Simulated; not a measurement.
How long does B3LYP take for C4H7F?

C4H7F has 12 atoms, and is taken here with a charge of +1 and with spin multiplicity 2. A run at the B3LYP/6-31G* level (89 basis functions) finished in 33 s, on 1 thread of an Arm Neoverse V2.

Neighbour distances: C–F 1.38 Å, C–C 1.53 to 1.54 Å, C–H 1.09 Å. Single points, computed with an electronic-structure code. Settings: unrestricted. Hardware for each run: 1 thread of an Arm Neoverse V2.

Method  Basis                  Energy (hartree)  Wall time
HF      3-21G (59 functions)   −253.14521        10 s
B3LYP   6-31G* (89 functions)  −256.05448        33 s

No cost ratio is given, since the runs differ in settings.

The B3LYP/6-31G* run was launched with:
    dft run input.yaml --threads 1 --pin off --max-ram 2610MiB --events-out events.jsonl --progress --plain --runs-dir runs

Each time is the wall time of a single run on a host shared with other jobs, which makes it rough. The times of the program are those of a development build of December 2026. Unless noted, its times include a search for a lower state from other starts. The results hold for the settings shown, and need not be converged.
